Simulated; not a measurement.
# The cost of calculations on Al8As8H22

Al8As8H22 has 38 atoms, and is taken here as neutral and with spin multiplicity 3, which need not be its ground state. A run at the PBE0-D4/def2-SVP level (510 basis functions) finished in 15 s, on one NVIDIA H100 GPU and 2 threads of an AMD EPYC 7R13 (Zen 3). Every run below took under a minute.

Neighbour distances: Al–As 2.48 to 2.56 Å, As–H 1.52 to 1.53 Å, Al–H 1.60 to 1.61 Å. Single points, run with an electronic-structure code. Settings: unrestricted; no search from other starts; density fitting. Each run used one NVIDIA H100 GPU and 2 threads of an AMD EPYC 7R13 (Zen 3).

| Method | Basis | Energy (hartree) | Wall time | Notes |
| --- | --- | --- | --- | --- |
| PBE-D4 | def2-SVP (510 functions) | −19833.38131 | 7.0 s | started from an earlier run |
| revPBE-D3(BJ)-ATM | def2-mTZVPP (574 functions) | −19838.23182 | 7.5 s |  |
| PBE0-D4 | def2-SVP (510 functions) | −19834.11794 | 15 s |  |

No ratio to PBE-D4/def2-SVP is drawn for PBE0-D4/def2-SVP, since the runs differ in settings.

The PBE0-D4/def2-SVP run was launched with `dft run in.yaml --threads 2 --pin off --events-out ev --progress --plain --max-ram 20480MiB --backend cuda --devices 0, --max-vram 18GiB`.

Times are wall-clock times, each measured once on a host shared with other jobs, which makes it rough. Other jobs may have used the GPU too. The times of the program are those of a development build of December 2026. Results belong to these settings; their convergence is not shown here.
